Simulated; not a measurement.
# Na2BiO3: results and run times by method

The system is a crystal of composition Na2BiO3. A relaxation of cell and atoms at the r²SCAN level (12 atoms, 8×8×8 k mesh) took 3.1 min, on 4 threads of an Arm Neoverse V2. Every run below took under five minutes.

Starting cell: 12 atoms, space group C2/c, edges of 5.778, 5.778 and 5.790 Å, angles of 100.6°, 100.6° and 118.2°, 13.25 Å³ per atom. Relaxations of cell and atoms, computed with an electronic-structure code. Settings: no spin polarisation.
- PBE (plane waves to 420 eV with PAW; 4×4×4 mesh): 87 s on 1 thread of an Arm Neoverse V1; relaxed volume 13.89 Å³/atom, no gap
- r²SCAN (plane waves to 500 eV with PAW; 8×8×8 mesh): 3.1 min on 4 threads of an Arm Neoverse V2; relaxed volume 13.31 Å³/atom, no gap

No cost ratio is given, since the runs differ in hardware and settings.

The r²SCAN run was launched with `dft run input.yaml --threads 4 --pin off --max-ram 9216MiB --backend cpu --events-out ev --progress --plain --runs-dir out`.

Each time is the wall time of a single run on a host shared with other jobs, which makes it rough. The times of the program are those of a development build of December 2026. The results hold for the settings shown, and need not be converged.
